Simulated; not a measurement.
# What LDA and HSE06 cost for SnCl2

The system is a crystal of composition SnCl2. A run at the HSE06 level (12 atoms, 2×4×2 k mesh) needed 5.2 min, on 2 threads of an Arm Neoverse N1. Every run below took under ten minutes.

Cell: 12 atoms, space group Pnma, edges of 7.793, 4.430 and 9.207 Å, angles of 90°, 26.49 Å³ per atom. Single points with forces, stress, populations and field gradients, computed with an electronic-structure code. Settings: no spin polarisation. Each one ran with 2 threads of an Arm Neoverse N1.

| Method | Basis | k mesh | Gap (eV) | Pressure (GPa) | Largest force (eV/Å) | Wall time | Notes |
| --- | --- | --- | --- | --- | --- | --- | --- |
| LDA | PAW, 420 eV | 4×6×3 | 2.83 | −2.6 | 0.078 | 36 s |  |
| r²SCAN | PAW, 500 eV | 4×6×3 | 3.34 | 0.4 | 0.091 | 90 s | also fields on a grid |
| HSE06 | PAW, 420 eV | 2×4×2 | 3.87 | 0.8 | 0.071 | 5.2 min |  |

No ratio to LDA is drawn for r²SCAN or HSE06, since the runs differ in settings.

Starting cell: 12 atoms, space group Pnma, edges of 7.793, 4.430 and 9.207 Å, angles of 90°, 26.49 Å³ per atom. Relaxations of the atoms, computed with an electronic-structure code. Further output: populations and field gradients. Settings: a 4×6×3 k mesh; no spin polarisation.

| Method | Basis | Gap (eV) | Wall time | Hardware | Notes |
| --- | --- | --- | --- | --- | --- |
| PBEsol | PAW, 420 eV | 2.89 | 1.8 min | 2 threads, Arm Neoverse N1 | also fields on a grid |
| r²SCAN | PAW, 500 eV | 3.35 | 5.3 min | 1 thread, Arm Neoverse V2 |  |

No cost ratio is given, since the runs differ in hardware and settings.

The HSE06 run was launched with `dft run input.yaml --threads 2 --pin off --max-ram 5120MiB --backend cpu --events-out ev --progress --plain --runs-dir out`.

Each time is the wall time of a single run on a shared host, where other jobs can slow it. The times of the program are those of a development build of December 2026. Gaps are read on the k mesh, which can miss the band edges. The results hold for the settings shown, and need not be converged.
